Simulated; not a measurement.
# Timings for CH3PSSe: BLYP, CCSD(T) and more

CH3PSSe (SMILES PSC=[Se]) has 7 atoms, and is taken here as neutral and with spin multiplicity 1. A run at the CCSD(T)/def2-TZVPP level (205 basis functions) finished in 2.5 min, on 2 threads of an Arm Neoverse V1. Every run below took under five minutes.

Neighbour distances include: C–Se 1.76 Å, P–S 2.13 Å, C–S 1.72 Å, P–H 1.42 Å. Single points, run with an electronic-structure code. Each run used 2 threads of an Arm Neoverse V1.

| Method | Basis | Energy (hartree) | Correlation energy (hartree) | HOMO–LUMO gap (eV) | Dipole (D) | Wall time | Notes |
| --- | --- | --- | --- | --- | --- | --- | --- |
| BLYP-D4 | def2-TZVPP (205 functions) | −3181.06615 | – | 1.98 | – | 3.4 s |  |
| revPBE-D4 | def2-TZVPP (205 functions) | −3180.71051 | – | 2.02 | – | 3.3 s |  |
| B97M-V | def2-TZVPP (205 functions) | −3180.40197 | – | 2.43 | – | 17 s |  |
| r²SCAN-D4 | def2-TZVPP (205 functions) | −3180.94353 | – | 2.26 | 3.40 | 8.5 s | also forces |
| BHLYP-D4 | def2-TZVPP (205 functions) | −3180.98818 | – | 5.80 | – | 6.0 s |  |
| HSE06-D4 | def2-TZVPP (205 functions) | −3180.42078 | – | 3.12 | – | 6.0 s |  |
| PBE0-D4 | def2-TZVPP (205 functions) | −3180.43413 | – | 3.89 | – | 6.0 s |  |
| B2PLYP | def2-TZVPP (205 functions) | −3180.36304 | – | – | – | 9.5 s | 20 frozen orbitals |
| MP2 | def2-QZVPP (376 functions) | −3178.90760 | −1.10166 | – | – | 34 s | 20 frozen orbitals |
| RPA@PBE | def2-TZVPP (205 functions) | −3178.90903 | −1.23704 | – | – | 7.0 s | 20 frozen orbitals |
| CCSD(T) | def2-TZVPP (205 functions) | −3178.57225 | −0.83647 | – | – | 2.5 min | 20 frozen orbitals |

At the same numerical settings on the same kind of machine, B2PLYP/def2-TZVPP took about 2.8 times as long as BLYP-D4/def2-TZVPP, RPA@PBE/def2-TZVPP about 2.1 times and CCSD(T)/def2-TZVPP about 44 times. No ratio to BLYP-D4/def2-TZVPP is drawn for r²SCAN-D4/def2-TZVPP or MP2/def2-QZVPP, since the runs differ in settings.

The CCSD(T)/def2-TZVPP run was launched with `dft run in.yaml --threads 2 --pin off --events-out ev --progress --plain --max-ram 4352MiB`.

Times are wall-clock times, each measured once on a shared host, where other jobs can slow it. The program was a development build of December 2026, and later builds may differ in speed. Unless noted, its times include a search for a lower state from other starts. Results belong to these settings; their convergence is not shown here.
